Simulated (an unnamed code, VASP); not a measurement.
# The cost of calculations on Ca2CdN2

The system is a crystal of composition Ca2CdN2.

Cell: 5 atoms, space group I4/mmm, edges of 7.245 Å, angles of 151.2°, 151.2° and 41.2°, 17.61 Å³ per atom. Single points with forces and stress, run with VASP 6.6.1. Settings: plane waves to 520 eV with PAW (Ca_sv, Cd, N); a 10×10×10 k mesh; no spin polarisation.
- PBE (also fields on a grid): 8.4 min with 1 MPI rank on an Intel Xeon 6975P-C (Granite Rapids); gap 0.15 eV, pressure −0.2 GPa, largest force 0.024 eV/Å
- RPBE: 14 min with 1 MPI rank on an Intel Xeon Platinum 8488C (Sapphire Rapids); gap 0.19 eV, pressure 2.6 GPa, largest force 0.065 eV/Å

No ratio is drawn from the two times, since the runs differ in hardware and settings.

Another cell: 5 atoms, space group I4/mmm, edges of 3.707, 3.707 and 7.052 Å, angles of 74.8°, 74.8° and 90°, 17.99 Å³ per atom. Single point with forces and stress, computed with the unnamed code. Settings: plane waves to 500 eV with PAW; a 5×5×5 k mesh; no spin polarisation; r²SCAN. Result: gap 0.88 eV, pressure 0.8 GPa, largest force 3.145 eV/Å.

The forces show that the atoms are well away from equilibrium.

The r²SCAN run was launched with `dft run input.yaml --threads 1 --pin off --max-ram 2560MiB --backend cpu --events-out ev --progress --plain --runs-dir out`.

Times are wall-clock times, each measured once on a host shared with other jobs, which makes it rough. Gaps are read on the k mesh, which can miss the band edges. The results hold for the settings shown, and need not be converged.
